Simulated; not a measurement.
# How long does r²SCAN take for C4H6ClFGe?

C4H6ClFGe (SMILES [F][GeH]1[CH2]C[C]1=CCl) has 13 atoms, and is taken here as neutral and with spin multiplicity 1. A run at the r²SCAN-D4/def2-SVP level (150 basis functions) needed 2.2 s, on 4 threads of an Arm Neoverse V1.

Neighbour distances include: Ge–F 1.77 Å, Ge–C 1.98 to 2.02 Å, C–Cl 1.72 Å, C–C 1.32 to 1.55 Å. Single points, computed with an electronic-structure code. Each run used 4 threads of an Arm Neoverse V1.
- r²SCAN-D4 (def2-SVP, 150 functions; no search from other starts): 2.2 s; energy −2792.30130 hartree
- HF (STO-3G, 58 functions): 0.28 s; energy −2757.46008 hartree

No ratio is drawn from the two times, since the runs differ in settings.

The r²SCAN-D4/def2-SVP run was launched with `dft run input.yaml --threads 4 --pin off --max-ram 7830MiB --events-out events.jsonl --progress --plain --runs-dir runs`.

Each time is the wall time of a single run on a shared host, where other jobs can slow it. The times of the program are those of a development build of December 2026. Unless noted, its times include a search for a lower state from other starts. The results hold for the settings shown, and need not be converged.
